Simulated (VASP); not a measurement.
# How long does HSE06 take for SiBi?

The system is a crystal of composition SiBi. A run at the HSE06 level (2 atoms, 3×3×3 k mesh) took 2.1 min in VASP, with 1 MPI rank on an Intel Xeon Platinum 8488C (Sapphire Rapids). Every run below took under five minutes.

Cell: 2 atoms, space group Fm-3m, edges of 4.135 Å, angles of 60°, 24.99 Å³ per atom. Single points, run with VASP 6.6.1. Settings: plane waves to 520 eV with PAW (Bi_d, Si); no spin polarisation.
- PBE (10×10×10 mesh; also fields on a grid): 36 s with 1 MPI rank on an Intel Xeon 6975P-C (Granite Rapids); no gap, pressure 1.1 GPa
- HSE06 (3×3×3 mesh): 2.1 min with 1 MPI rank on an Intel Xeon Platinum 8488C (Sapphire Rapids); no gap, pressure −0.3 GPa

No ratio is drawn from the two times, since the runs differ in hardware and settings. The time of HSE06 includes a first step with PBE, which took 5.8 s. A busy host probably lengthened the run of PBE.

Each step of the HSE06 run was launched with `mpirun -np 1 vasp_std > vasp.out`.

Times are wall-clock times, each measured once on a shared host, where other jobs can slow it. The 3×3×3 mesh is coarse, and a denser one would cost more. Results belong to these settings; their convergence is not shown here.
